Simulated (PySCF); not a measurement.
[The picture that belongs here is missing.]

Figure 1: C$_{2}$H$_{4}$O, SMILES `CC=O`. Negative Laplacian of the density, −∇²ρ in the plane of C1, C2, O3, H5 and H7 (solid blue lines positive, dashed red lines negative, contours at ±0.02 to ±8 a.u.), with bond paths and bond critical points (dots).

Method: B3LYP/def2-SVP; geometry: GFN2-xTB; program: PySCF.

Input

```python
import numpy as np
from pyscf import gto, scf, dft
from pyscf.scf import atom_ks, atom_hf
from scipy.linalg import block_diag

def solve(mol, dm0=None, hcore=None):
    mf = (dft.UKS if mol.spin else dft.RKS)(mol, xc='b3lyp')
    mf.grids.level = 3
    mf = mf.density_fit(auxbasis='def2-universal-jkfit')
    mf.conv_tol, mf.max_cycle = 1e-9, 80
    if hcore is not None:
        mf.get_hcore = lambda *args: hcore
    mf.kernel(dm0)
    if not mf.converged:
        mf = mf.newton().run(mf.mo_coeff, mf.mo_occ, max_cycle=30)
    assert mf.converged, 'SCF not converged'
    return mf

mol = gto.M(atom='''
C      1.16414    -0.14693     0.00026
C     -0.23185     0.38852     0.00006
O     -1.23191    -0.26996    -0.00006
H      1.68995     0.22461     0.87715
H      1.16111    -1.23349     0.00125
H      1.68881     0.22230    -0.87995
H     -0.27831     1.49666     0.00007
''', basis='def2-svp', charge=0, spin=0, verbose=4)
mf = solve(mol)
mf.analyze()
# spherically averaged free atoms, for the promolecule
atm = atom_ks.get_atm_nrks(mol, xc='b3lyp')
pro = block_diag(*[(atm[a[0]][2] * atm[a[0]][3]) @ atm[a[0]][2].T for a in mol._atom])
np.savez('result.npz', e=mf.e_tot, c=mf.mo_coeff, occ=mf.mo_occ, eps=mf.mo_energy, pro=pro, dip=mf.dip_moment(verbose=0), s2=mf.spin_square()[0])
```

Run with:

```sh
OMP_NUM_THREADS=1 python input.py
```

24 s on 1 thread of Intel(R) Xeon(R) Processor @ 2.30GHz (shared host), peak memory 0.3 GiB

At which bond critical points in this plane is charge locally concentrated, and at which depleted?

Concentrated (∇²ρ < 0): C1–H5 (−1.05 a.u.); C2–H7 (−1.03 a.u.); C1–C2 (−0.65 a.u.). Depleted (∇²ρ > 0): C2–O3 (+0.55 a.u., H = −0.733). A positive Laplacian with clearly negative H marks a strongly polar covalent bond, whose critical point lies close to the core of the less electronegative atom.

Where along C2–O3 does the critical point lie?

0.39 Å from C2 and 0.80 Å from O3.
